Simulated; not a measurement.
# The cost of calculations on GaSi2NH3

GaSi2NH3 (SMILES [NH]1[Si][SiH2][Ga]1) has 7 atoms, and is taken here as neutral and with spin multiplicity 2. A run at the CCSD(T)/def2-SVP level (97 basis functions) finished in 24 s, on 2 threads of an Intel Xeon Platinum 8259CL (Cascade Lake). Every run below took under a minute.

Neighbour distances include: Ga–Si 2.55 Å, Ga–N 1.96 Å, Si–Si 2.43 Å, Si–N 1.71 Å. Single points, computed with an electronic-structure code. Settings: unrestricted. Each one ran with 2 threads of an Intel Xeon Platinum 8259CL (Cascade Lake).

| Method | Basis | Energy (hartree) | Correlation energy (hartree) | Dipole (D) | Wall time | Notes |
| --- | --- | --- | --- | --- | --- | --- |
| PBE0 | def2-TZVPD (204 functions) | −2559.86175 | – | 1.01 | 21 s | also forces |
| MP2 | def2-TZVPP (205 functions) | −2557.95750 | −0.62548 | – | 23 s | 20 frozen orbitals |
| CCSD(T) | def2-SVP (97 functions) | −2557.40350 | −0.59198 | – | 24 s | 20 frozen orbitals |

No ratio to PBE0/def2-TZVPD is drawn for MP2/def2-TZVPP or CCSD(T)/def2-SVP, since the runs differ in settings. ⟨S²⟩ of the unrestricted determinant reaches 0.95, against 0.75 for a pure spin state.

Another geometry was used too. Neighbour distances include: Ga–Si 2.81 Å, Ga–N 2.03 Å, Si–Si 2.35 Å, Si–N 1.69 Å. Single point, run with an electronic-structure code. Settings: def2-SVP (97 functions); unrestricted; no search from other starts. r²SCAN-D4 took 3.6 s on 2 threads of an Intel Xeon Platinum 8259CL (Cascade Lake). Result: energy −2559.80721 hartree.

The CCSD(T)/def2-SVP run was launched with `dft run input.yaml --threads 2 --pin off --max-ram 4350MiB --events-out events.jsonl --progress --plain --runs-dir runs`.

Times are wall-clock times, each measured once on a host shared with other jobs, which makes it rough. The times of the program are those of a development build of December 2026. Unless noted, its times include a search for a lower state from other starts. Results belong to these settings; their convergence is not shown here.
